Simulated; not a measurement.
# Timings for CH7AlOSi: BLYP, CCSD(T) and more

CH7AlOSi has 11 atoms, and is taken here as neutral and with spin multiplicity 1. A run at the CCSD(T)/def2-TZVPP level (244 basis functions) took 3.3 min, on 2 threads of an Intel Xeon Platinum 8488C (Sapphire Rapids). Every run below took under five minutes.

Neighbour distances include: Al–Si 2.75 Å, Si–O 1.73 Å, Al–O 1.99 Å, Si–C 1.82 Å. Single points, computed with an electronic-structure code. Hardware for each run: 2 threads of an Intel Xeon Platinum 8488C (Sapphire Rapids).

| Method | Basis | Energy (hartree) | Correlation energy (hartree) | HOMO–LUMO gap (eV) | Dipole (D) | Wall time | Notes |
| --- | --- | --- | --- | --- | --- | --- | --- |
| BLYP-D4 | def2-TZVPP (244 functions) | −649.55734 | – | 4.65 | – | 2.0 s |  |
| revPBE-D4 | def2-TZVPP (244 functions) | −649.45194 | – | 4.76 | – | 1.9 s |  |
| B97M-V | def2-TZVPP (244 functions) | −649.44228 | – | 5.28 | – | 7.0 s |  |
| r²SCAN-D4 | def2-TZVPP (244 functions) | −649.47330 | – | 5.39 | 3.16 | 3.9 s | also forces |
| HSE06-D4 | def2-TZVPP (244 functions) | −649.20277 | – | 5.94 | – | 3.2 s |  |
| PBE0-D4 | def2-TZVPP (244 functions) | −649.22248 | – | 6.70 | – | 2.7 s |  |
| r²SCANh-D4 | def2-TZVPP (244 functions) | −649.46481 | – | 6.09 | – | 4.6 s |  |
| B2PLYP | def2-TZVPP (244 functions) | −649.26016 | – | – | – | 4.8 s | 12 frozen orbitals |
| MP2 | def2-QZVPP (464 functions) | −648.48802 | −0.67681 | – | – | 22 s | 12 frozen orbitals |
| RPA@PBE | def2-TZVPP (244 functions) | −648.82801 | −1.09169 | – | – | 6.0 s | 12 frozen orbitals |
| CCSD(T) | def2-TZVPP (244 functions) | −648.48776 | −0.69884 | – | – | 3.3 min | 12 frozen orbitals |

With matching settings and hardware, B2PLYP/def2-TZVPP took about 2.4 times as long as BLYP-D4/def2-TZVPP, RPA@PBE/def2-TZVPP about 3.0 times and CCSD(T)/def2-TZVPP about 98 times. No ratio to BLYP-D4/def2-TZVPP is drawn for r²SCAN-D4/def2-TZVPP or MP2/def2-QZVPP, since the runs differ in settings.

The CCSD(T)/def2-TZVPP run was launched with `dft run in.yaml --threads 2 --pin off --events-out ev --progress --plain --max-ram 4352MiB`.

Times are wall-clock times, each measured once on a host shared with other jobs, which makes it rough. The program was a development build of December 2026, and later builds may differ in speed. Unless noted, its times include a search for a lower state from other starts. Results belong to these settings; their convergence is not shown here.
